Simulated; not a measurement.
# How long does CCSD(T) take for Tl3H4?

Tl3H4 has 7 atoms, and is taken here with a charge of −1 and with spin multiplicity 1. A run at the CCSD(T)/def2-SVPD level (128 basis functions) needed 26 s, on 4 threads of an Arm Neoverse V1, building on an earlier run. Every run below took under a minute.

Neighbour distances: Tl–Tl 3.27 to 3.37 Å, Tl–H 1.89 to 2.18 Å. Single points, computed with an electronic-structure code. Settings: no search from other starts; core potential; started from an earlier run. Each run used 4 threads of an Arm Neoverse V1.
- PBE-D4 (def2-TZVPD, 204 functions; also forces): 3.4 s; energy −520.08903 hartree, HOMO–LUMO gap 2.26 eV
- revPBE-D4 (def2-TZVPD, 204 functions): 2.9 s; energy −520.24733 hartree, HOMO–LUMO gap 2.30 eV
- r²SCAN-D4 (def2-TZVPD, 204 functions): 6.5 s; energy −520.21990 hartree, HOMO–LUMO gap 2.64 eV
- LC-ωPBE (def2-TZVPD, 204 functions): 3.6 s; energy −520.03810 hartree, HOMO–LUMO gap 6.65 eV
- PBE0-D4 (def2-TZVPD, 204 functions): 5.5 s; energy −519.97368 hartree, HOMO–LUMO gap 3.60 eV
- CCSD(T) (def2-SVPD, 128 functions; 12 frozen orbitals): 26 s; energy −517.20242 hartree, correlation energy −0.38493 hartree

No ratio to PBE-D4/def2-TZVPD is drawn for the higher levels, since the runs differ in settings.

The CCSD(T)/def2-SVPD run was launched with `dft run in.yaml --threads 4 --pin off --events-out ev --progress --plain --max-ram 3916MiB`.

Times are wall-clock times, each measured once on a host shared with other jobs, which makes it rough. The program was a development build of December 2026, and later builds may differ in speed. The results hold for the settings shown, and need not be converged.
